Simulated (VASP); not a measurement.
# How long does r²SCAN take for Ti2C?

The system is a crystal of composition Ti2C. A run at the r²SCAN level (6 atoms, 7×7×11 k mesh) took 12 min in VASP, with 1 MPI rank on an Intel Xeon Platinum 8259CL (Cascade Lake).

Starting cell: 6 atoms, space group Pnnm, edges of 4.850, 5.300 and 3.060 Å, angles of 90°, 13.11 Å³ per atom. Relaxation of cell and atoms, run with VASP 6.6.1. Settings: plane waves to 520 eV with PAW (C, Ti_sv); a 4×3×6 k mesh; no spin polarisation. PBE took 3.8 min with 2 MPI ranks on an AMD EPYC 9R45 (Zen 5). Result: relaxed volume 13.23 Å³/atom, no gap.

Another cell: 6 atoms, space group Pnnm, edges of 5.066, 4.582 and 3.042 Å, angles of 90°, 11.77 Å³ per atom. Single point with forces and stress, run with VASP 6.6.1. Settings: plane waves to 520 eV with PAW (C, Ti_sv); a 7×7×11 k mesh; no spin polarisation. r²SCAN took 12 min with 1 MPI rank on an Intel Xeon Platinum 8259CL (Cascade Lake). Result: no gap, pressure 23.8 GPa, largest force 0.270 eV/Å.

The time of r²SCAN includes a first step with PBE, which took 2.7 min.

Each step of the r²SCAN run was launched with `mpirun -np 1 vasp_std > vasp.out`.

Each time is the wall time of a single run on a host shared with other jobs, which makes it rough. Results belong to these settings; their convergence is not shown here.
